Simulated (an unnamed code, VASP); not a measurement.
# Timings for Y8: PBE and r²SCAN

The system is a slab of composition Y8. A run at the r²SCAN+rVV10 level (8 atoms, 12×6×1 k mesh) took 3.5 h in VASP, with 1 MPI rank on an AMD EPYC (Zen 5).

Starting cell: 8 atoms, edges of 3.619, 6.356 and 30.824 Å, angles of 90°. Relaxation of the atoms, computed with the unnamed code. Further output: fields on a grid. Settings: plane waves to 420 eV with PAW (an earlier set); a 10×6×1 k mesh; no spin polarisation; PBE. Result: no gap.

Another structure of this composition: 8 atoms, edges of 3.574, 6.278 and 30.742 Å, angles of 90°. Single point with forces, stress and fields on a grid, computed with VASP 6.6.1. Settings: plane waves to 440 eV with PAW (Y_sv); a 12×6×1 k mesh; no spin polarisation. r²SCAN+rVV10 took 3.5 h with 1 MPI rank on an AMD EPYC (Zen 5). Result: no gap, largest force 0.569 eV/Å.

The forces show that the atoms are well away from equilibrium. The time of r²SCAN+rVV10 includes a first step with PBE, which took 40 min.

Each step of the r²SCAN+rVV10 run was launched with `mpirun -np 1 vasp_std > vasp.out`.

Each time is the wall time of a single run on a host shared with other jobs, which makes it rough. The results hold for the settings shown, and need not be converged.
